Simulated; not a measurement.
WH3Cl4 at 2 levels of theory: results, times and hardware

The system is a crystal of composition WH3Cl4. A run at the r²SCAN level (8 atoms, 6×6×6 k mesh) took 31 s, on 1 thread of an Intel Xeon Platinum 8375C (Ice Lake). Every run below took under a minute.

Cell: 8 atoms, space group R3m, edges of 5.631 Å, angles of 88.5°, 22.30 Å³ per atom. Single points with forces and stress, computed with an electronic-structure code. Settings: a 6×6×6 k mesh; no spin polarisation. Each one ran with 1 thread of an Intel Xeon Platinum 8375C (Ice Lake).

Method  Basis        Gap (eV)  Pressure (GPa)  Largest force (eV/Å)  Wall time
PBE     PAW, 420 eV  none      0.0             0.058                 13 s
r²SCAN  PAW, 500 eV  none      −1.2            0.188                 31 s

No cost ratio is given, since the runs differ in settings.

The r²SCAN run was launched with:
    dft run input.yaml --threads 1 --pin off --max-ram 2560MiB --backend cpu --events-out ev --progress --plain --runs-dir out

Each time is the wall time of a single run on a host shared with other jobs, which makes it rough. The program was a development build of December 2026, and later builds may differ in speed. Results belong to these settings; their convergence is not shown here.
